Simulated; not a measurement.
# What PBE and r²SCAN cost for EuZnIn

The system is a crystal of composition EuZnIn. A relaxation of cell and atoms at the r²SCAN level (6 atoms, 8×8×6 k mesh) took 2.9 min, on 8 threads of an Intel Xeon Platinum 8488C (Sapphire Rapids). Every run below took under five minutes.

Starting cell: 6 atoms, space group C2/m, edges of 6.088, 6.088 and 7.732 Å, angles of 128.5°, 128.5° and 46.3°, 25.41 Å³ per atom. Relaxations of cell and atoms, computed with an electronic-structure code. Further output: populations. Settings: an 8×8×6 k mesh; spin-polarised.
- PBE (plane waves to 420 eV with PAW; also fields on a grid): 44 s on 8 threads of an Intel Xeon 6975P-C (Granite Rapids); relaxed volume 25.42 Å³/atom, no gap, net moment 14.03 μB
- PBEsol (plane waves to 420 eV with PAW): 43 s on 8 threads of an AMD EPYC 9R45 (Zen 5); relaxed volume 23.75 Å³/atom, no gap, net moment 13.96 μB
- r²SCAN (plane waves to 500 eV with PAW): 2.9 min on 8 threads of an Intel Xeon Platinum 8488C (Sapphire Rapids); relaxed volume 24.97 Å³/atom, no gap, net moment 14.14 μB

No ratio to PBE is drawn for r²SCAN, since the runs differ in hardware and settings.

The r²SCAN run was launched with `dft run input.yaml --threads 8 --pin off --max-ram 14336MiB --backend cpu --events-out ev --progress --plain --runs-dir out`.

Times are wall-clock times, each measured once on a shared host, where other jobs can slow it. The times of the program are those of a development build of December 2026. Some runs may not have reached the lowest state. The results hold for the settings shown, and need not be converged.
